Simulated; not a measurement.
# Ti2VOs: results and run times by method

The system is a crystal of composition Ti2VOs. A relaxation of cell and atoms at the r²SCAN level (4 atoms, 14×14×14 k mesh) finished in 9.8 min, on 1 thread of an Arm Neoverse N1.

Starting cell: 4 atoms, space group Fm-3m, edges of 4.417 Å, angles of 60°, 15.23 Å³ per atom. Relaxations of cell and atoms, run with an electronic-structure code. Further output: populations. Settings: a 14×14×14 k mesh; spin-polarised.
- PBE (plane waves to 420 eV with PAW): 1.8 min on 1 thread of an Arm Neoverse V2; relaxed volume 15.11 Å³/atom, no gap, net moment 2.04 μB
- r²SCAN (plane waves to 500 eV with PAW): 9.8 min on 1 thread of an Arm Neoverse N1; relaxed volume 15.18 Å³/atom, no gap, net moment 2.81 μB

No ratio is drawn from the two times, since the runs differ in hardware and settings.

The r²SCAN run was launched with `dft run input.yaml --threads 1 --pin off --max-ram 2560MiB --backend cpu --events-out ev --progress --plain --runs-dir out`.

Each time is the wall time of a single run on a shared host, where other jobs can slow it. The times of the program are those of a development build of December 2026. With spin, its times can include a search for a lower state. Some runs may not have reached the lowest state. Results belong to these settings; their convergence is not shown here.
